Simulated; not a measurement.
# How long does r²SCAN take for C2H8MgSn?

C2H8MgSn has 12 atoms, and is taken here as neutral and with spin multiplicity 1. A run at the r²SCAN-D4/def2-SVP level (112 basis functions) needed 2.3 s, on 2 threads of an Arm Neoverse V1. Every run below took under ten seconds.

Neighbour distances include: Mg–Sn 2.76 Å, Sn–C 2.37 Å, Mg–C 2.37 Å, Sn–H 1.74 Å. Single points, computed with an electronic-structure code. Each run used 2 threads of an Arm Neoverse V1.
- r²SCAN-D4 (def2-SVP, 112 functions; no search from other starts; core potential): 2.3 s; energy −495.21661 hartree
- HF (STO-3G, 54 functions): 0.48 s; energy −6239.80641 hartree

No ratio is drawn from the two times, since the runs differ in settings.

The r²SCAN-D4/def2-SVP run was launched with `dft run input.yaml --threads 2 --pin off --max-ram 4350MiB --events-out events.jsonl --progress --plain --runs-dir runs`.

Each time is the wall time of a single run on a host shared with other jobs, which makes it rough. The program was a development build of December 2026, and later builds may differ in speed. Unless noted, its times include a search for a lower state from other starts. The results hold for the settings shown, and need not be converged.
